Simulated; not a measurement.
# How long does PBE0 take for LaCu4?

LaCu4 has 5 atoms, and is taken here with a charge of −1 and with spin multiplicity 3, which need not be its ground state. A run at the PBE0-D4/def2-TZVPD level (235 basis functions) took 40 s, on 4 threads of an Arm Neoverse V1. Every run below took under five minutes.

Neighbour distances: La–Cu 2.77 to 2.78 Å, Cu–Cu 2.35 to 2.50 Å. Single points, run with an electronic-structure code. Settings: def2-TZVPD (235 functions); unrestricted; no search from other starts; core potential. Each run used 4 threads of an Arm Neoverse V1.

| Method | Energy (hartree) | Wall time | Notes |
| --- | --- | --- | --- |
| PBE-D4 | −6592.88312 | 16 s | started from an earlier run |
| r²SCAN-D4 | −6593.77242 | 1.8 min | started from an earlier run |
| PBE0-D4 | −6592.79538 | 40 s |  |

No ratio to PBE-D4 is drawn for r²SCAN-D4 or PBE0-D4, because of different settings or a start from an earlier run. The highest filled level lies above zero in at least one run, where the extra charge is then held only by the finite basis.

The PBE0-D4 run was launched with `dft run in.yaml --threads 4 --pin off --events-out ev --progress --plain --max-ram 4787MiB`.

Times are wall-clock times, each measured once on a shared host, where other jobs can slow it. The program was a development build of December 2026, and later builds may differ in speed. Results belong to these settings; their convergence is not shown here.
